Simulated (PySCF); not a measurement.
# C6H10NP at 3 levels of theory: results, times and hardware

C6H10NP (SMILES N#CCCPC1CC1) has 18 atoms, and is taken here as neutral and with spin multiplicity 1. An NMR calculation at the PBE0/pcSseg-1 level (193 basis functions) finished in 35 s in PySCF, on 1 thread of an Arm Neoverse V2. Every run below took under a minute.

Neighbour distances include: C–P 1.83 to 1.87 Å, C–N 1.14 Å, C–C 1.44 to 1.53 Å, P–H 1.41 Å. NMR calculations, run with PySCF 2.14.0 (with in-house routines). Settings: pcSseg-1 (193 functions); density fitting. Each run used 1 thread of an Arm Neoverse V2.

| Method | Mean C shielding (ppm) | Mean H shielding (ppm) | HOMO–LUMO gap (eV) | Wall time | Notes |
| --- | --- | --- | --- | --- | --- |
| HCTH407 | 152.2 | 30.05 | 5.58 | 35 s |  |
| revPBE | 151.3 | 30.14 | 5.61 | 32 s |  |
| PBE0 | 155.8 | 30.13 | 7.61 | 35 s | also field gradients and fields on a grid |

No ratio to HCTH407 is drawn for PBE0, since the runs differ in settings.

Times are wall-clock times, each measured once on a shared host, where other jobs can slow it. The results hold for the settings shown, and need not be converged.
